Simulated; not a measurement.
# CHBrLiSi at 3 levels of theory: results, times and hardware

CHBrLiSi (SMILES [CH]1[Li]2<-[Br][Si]12) has 5 atoms, and is taken here as neutral and with spin multiplicity 2. A run at the CCSD(T)/def2-SVP level (78 basis functions) needed 16 s, on 2 threads of an Intel Xeon at 2.7 GHz. Every run below took under a minute.

Neighbour distances include: Si–Br 2.53 Å, Li–Br 2.37 Å, Si–C 1.73 Å, Li–Si 2.67 Å. Single points, computed with an electronic-structure code. Settings: unrestricted. Hardware for each run: 2 threads of an Intel Xeon at 2.7 GHz.
- PBE0 (def2-TZVPD, 163 functions; also forces): 13 s; energy −2909.39000 hartree, dipole 3.70 D
- MP2 (def2-TZVPP, 154 functions; 15 frozen orbitals): 18 s; energy −2907.80924 hartree, correlation energy −0.55039 hartree
- CCSD(T) (def2-SVP, 78 functions; 15 frozen orbitals): 16 s; energy −2907.26719 hartree, correlation energy −0.47623 hartree

No ratio to PBE0/def2-TZVPD is drawn for MP2/def2-TZVPP or CCSD(T)/def2-SVP, since the runs differ in settings. ⟨S²⟩ of the unrestricted determinant reaches 0.94, against 0.75 for a pure spin state.

The CCSD(T)/def2-SVP run was launched with `dft run input.yaml --threads 2 --pin off --max-ram 4350MiB --events-out events.jsonl --progress --plain --runs-dir runs`.

Each time is the wall time of a single run on a shared host, where other jobs can slow it. The program was a development build of December 2026, and later builds may differ in speed. Unless noted, its times include a search for a lower state from other starts. The results hold for the settings shown, and need not be converged.
